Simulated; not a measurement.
The cost of calculations on C3H6S2

C3H6S2 (SMILES CSCC=S) has 11 atoms, and is taken here as neutral and with spin multiplicity 1. A run at the CCSD(T)/def2-TZVPP level (261 basis functions) finished in 45 s, on 4 threads of an AMD EPYC 9R45 (Zen 5).

Neighbour distances: C–S 1.61 to 1.82 Å, C–C 1.48 Å, C–H 1.09 Å. Single points, computed with an electronic-structure code. Each one ran with 4 threads of an AMD EPYC 9R45 (Zen 5).

Method      Basis                       Energy (hartree)  Correlation energy (hartree)  HOMO–LUMO gap (eV)  Dipole (D)  Wall time  Notes
LDA         def2-TZVPP (261 functions)  −910.50950        –                             2.06                –           0.60 s
revPBE-D4   def2-TZVPP (261 functions)  −914.21252        –                             2.16                –           0.85 s
B97M-V      def2-TZVPP (261 functions)  −914.15927        –                             2.61                –           2.9 s
r²SCAN-D4   def2-TZVPP (261 functions)  −914.23287        –                             2.45                1.63        1.8 s      also forces
HSE06-D4    def2-TZVPP (261 functions)  −913.92063        –                             3.46                –           1.4 s
PBE0-D4     def2-TZVPP (261 functions)  −913.94294        –                             4.24                –           1.2 s
r²SCANh-D4  def2-TZVPP (261 functions)  −914.22356        –                             3.24                –           1.9 s
B2PLYP      def2-TZVPP (261 functions)  −913.99267        –                             –                   –           2.6 s      13 frozen orbitals
MP2         def2-QZVPP (491 functions)  −913.14409        −0.92043                      –                   –           9.5 s      13 frozen orbitals
RPA@PBE     def2-TZVPP (261 functions)  −913.56939        −1.43398                      –                   –           1.9 s      13 frozen orbitals
CCSD(T)     def2-TZVPP (261 functions)  −913.15071        −0.95501                      –                   –           45 s       13 frozen orbitals

With matching settings and hardware, B2PLYP/def2-TZVPP took about 0.90 times as long as B97M-V/def2-TZVPP, RPA@PBE/def2-TZVPP about 0.67 times and CCSD(T)/def2-TZVPP about 15 times. A ratio under one can come from fewer iterations or a quieter host. No ratio to B97M-V/def2-TZVPP is drawn for MP2/def2-QZVPP, since the runs differ in settings.

The CCSD(T)/def2-TZVPP run was launched with:
    dft run in.yaml --threads 4 --pin off --events-out ev --progress --plain --max-ram 10444MiB

Each time is the wall time of a single run on a host shared with other jobs, which makes it rough. The times of the program are those of a development build of December 2026. Unless noted, its times include a search for a lower state from other starts. The results hold for the settings shown, and need not be converged.
